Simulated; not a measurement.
# How long does CCSD(T) take for CH4INSi?

CH4INSi (SMILES N=C([SiH3])I) has 8 atoms, and is taken here as neutral and with spin multiplicity 1. A run at the CCSD(T)/def2-TZVPP level (210 basis functions) finished in 1.7 min, on 4 threads of an Arm Neoverse V2. Every run below took under five minutes.

Neighbour distances include: C–I 2.15 Å, Si–C 1.89 Å, C–N 1.25 Å, Si–H 1.48 to 1.49 Å. Single points, run with an electronic-structure code. Settings: core potential. Each run used 4 threads of an Arm Neoverse V2.

| Method | Basis | Energy (hartree) | Correlation energy (hartree) | HOMO–LUMO gap (eV) | Dipole (D) | Wall time | Notes |
| --- | --- | --- | --- | --- | --- | --- | --- |
| LDA | def2-TZVPP (210 functions) | −680.08295 | – | 3.92 | – | 1.1 s |  |
| revPBE-D4 | def2-TZVPP (210 functions) | −682.45986 | – | 4.00 | – | 1.8 s |  |
| B97M-V | def2-TZVPP (210 functions) | −682.38343 | – | 4.50 | – | 7.5 s |  |
| r²SCAN-D4 | def2-TZVPP (210 functions) | −682.51918 | – | 4.37 | 2.57 | 4.2 s | also forces |
| HSE06-D4 | def2-TZVPP (210 functions) | −682.25149 | – | 5.36 | – | 2.8 s |  |
| LC-ωPBE | def2-TZVPP (210 functions) | −682.35564 | – | 11.08 | – | 2.3 s |  |
| PBE0-D4 | def2-TZVPP (210 functions) | −682.26494 | – | 6.13 | – | 2.6 s |  |
| PBE-QIDH | def2-TZVPP (210 functions) | −682.00374 | – | – | – | 5.0 s | 11 frozen orbitals |
| MP2 | def2-QZVPP (386 functions) | −681.45954 | −1.18997 | – | – | 16 s | 11 frozen orbitals |
| RPA@PBE | def2-TZVPP (210 functions) | −681.64338 | −1.44198 | – | – | 5.5 s | 11 frozen orbitals |
| CCSD(T) | def2-TZVPP (210 functions) | −681.27316 | −1.01827 | – | – | 1.7 min | 11 frozen orbitals |

At the same numerical settings on the same kind of machine, PBE-QIDH/def2-TZVPP took about 4.6 times as long as LDA/def2-TZVPP, RPA@PBE/def2-TZVPP about 5.0 times and CCSD(T)/def2-TZVPP about 94 times. No ratio to LDA/def2-TZVPP is drawn for r²SCAN-D4/def2-TZVPP or MP2/def2-QZVPP, since the runs differ in settings.

The CCSD(T)/def2-TZVPP run was launched with `dft run in.yaml --threads 4 --pin off --events-out ev --progress --plain --max-ram 10444MiB`.

Times are wall-clock times, each measured once on a shared host, where other jobs can slow it. The times of the program are those of a development build of December 2026. Unless noted, its times include a search for a lower state from other starts. Results belong to these settings; their convergence is not shown here.
